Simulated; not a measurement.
# Timings for NbMnO3: PBE and r²SCAN

The system is a crystal of composition NbMnO3. A run at the r²SCAN level (5 atoms, 12×12×12 k mesh) finished in 2.1 min, on 1 thread of an Intel Xeon 6975P-C (Granite Rapids). Every run below took under five minutes.

Starting cell: 5 atoms, space group R32, edges of 4.184 Å, angles of 81.7°, 14.23 Å³ per atom. Relaxation of cell and atoms, run with an electronic-structure code. Further output: populations. Settings: plane waves to 420 eV with PAW; a 3×3×3 k mesh; spin-polarised. PBE took 27 s on 1 thread of an Intel Xeon 6975P-C (Granite Rapids). Result: relaxed volume 11.91 Å³/atom, gap 0.12 eV, net moment 4.00 μB.

Another cell: 5 atoms, space group R32, edges of 3.942 Å, angles of 81.5°, 11.88 Å³ per atom. Single point with forces, stress and populations, run with an electronic-structure code. Settings: plane waves to 500 eV with PAW; a 12×12×12 k mesh; spin-polarised. r²SCAN took 2.1 min on 1 thread of an Intel Xeon 6975P-C (Granite Rapids). Result: no gap, pressure −1.6 GPa, largest force 0.094 eV/Å, net moment 4.00 μB.

The r²SCAN run was launched with `dft run input.yaml --threads 1 --pin off --max-ram 2560MiB --backend cpu --events-out ev --progress --plain --runs-dir out`.

Each time is the wall time of a single run on a shared host, where other jobs can slow it. The times of the program are those of a development build of December 2026. With spin, its times can include a search for a lower state. Gaps are read on the k mesh, which can miss the band edges. Some runs may not have reached the lowest state. The results hold for the settings shown, and need not be converged.
